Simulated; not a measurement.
# How long does HSE06 take for W17CuS35?

The system is a supercell of composition W17CuS35 with a charge of −1 per cell. A run at the HSE06 level (53 atoms, 1×1×1 shifted k mesh) finished in 78 s, on one NVIDIA H100 GPU and 2 threads of an AMD EPYC 7R13 (Zen 3), building on an earlier run.

Cell: 53 atoms, edges of 9.381, 9.381 and 12.165 Å, angles of 90°, 90° and 120°, 17.49 Å³ per atom. Single points with forces, computed with an electronic-structure code. Settings: a 1×1×1 shifted k mesh; spin-polarised; total moment held. Hardware for each run: one NVIDIA H100 GPU and 2 threads of an AMD EPYC 7R13 (Zen 3).

| Method | Basis | Gap (eV) | Largest force (eV/Å) | Net moment (μB) | Wall time | Notes |
| --- | --- | --- | --- | --- | --- | --- |
| LDA | PAW (an earlier set), 420 eV | 0.05 | 0.519 | 2.00 | 7.3 s |  |
| PBE | PAW (an earlier set), 550 eV | 0.14 | 0.014 | 2.00 | 6.0 s |  |
| r²SCAN | PAW (an earlier set), 500 eV | 0.33 | 0.394 | 2.00 | 13 s |  |
| HSE06 | PAW (an earlier set), 420 eV | – | 0.610 | – | 78 s | started from an earlier run; also populations, field gradients and analysis of states |

No ratio to PBE is drawn for r²SCAN or HSE06, since the runs differ in settings. At one k point in this cell, the results of HSE06 may be off.

Each time is the wall time of a single run on a shared host, where other jobs can slow it. Other jobs may have used the GPU too. The times of the program are those of a development build of December 2026. With spin, its times can include a search for a lower state. Gaps lie between the cell's highest filled and lowest empty level on the k mesh. The 1×1×1 mesh is coarse, and a denser one would cost more. The results hold for the settings shown, and need not be converged.
